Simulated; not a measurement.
# The cost of calculations on Al2H4

Al2H4 has 6 atoms, and is taken here as neutral and with spin multiplicity 1. A run at the CCSD(T)/def2-TZVPP level (140 basis functions) took 16 s, on 2 threads of an Intel Xeon at 2.5 GHz. Every run below took under a minute.

Neighbour distances: Al–Al 2.65 Å, Al–H 1.60 to 1.62 Å. Single points, run with an electronic-structure code. Settings: def2-TZVPP (140 functions). Hardware for each run: 2 threads of an Intel Xeon at 2.5 GHz.
- PBE-D4: 2.0 s; energy −486.92418 hartree
- r²SCAN-D4: 4.0 s; energy −487.14295 hartree
- B3LYP-D4: 3.4 s; energy −487.26683 hartree
- PBE0-D4: 3.4 s; energy −486.97232 hartree, HOMO–LUMO gap 4.60 eV
- ωB97M-V: 9.1 s; energy −487.15613 hartree
- CCSD(T) (10 frozen orbitals): 16 s; energy −486.32479 hartree, correlation energy −0.21278 hartree

With matching settings and hardware, r²SCAN-D4 took about 2.0 times as long as PBE-D4, ωB97M-V about 4.5 times and CCSD(T) about 7.7 times.

The CCSD(T) run was launched with `dft run in.yaml --threads 2 --pin off --events-out ev --progress --plain --max-ram 4352MiB`.

Times are wall-clock times, each measured once on a host shared with other jobs, which makes it rough. The times of the program are those of a development build of December 2026. Unless noted, its times include a search for a lower state from other starts. Results belong to these settings; their convergence is not shown here.
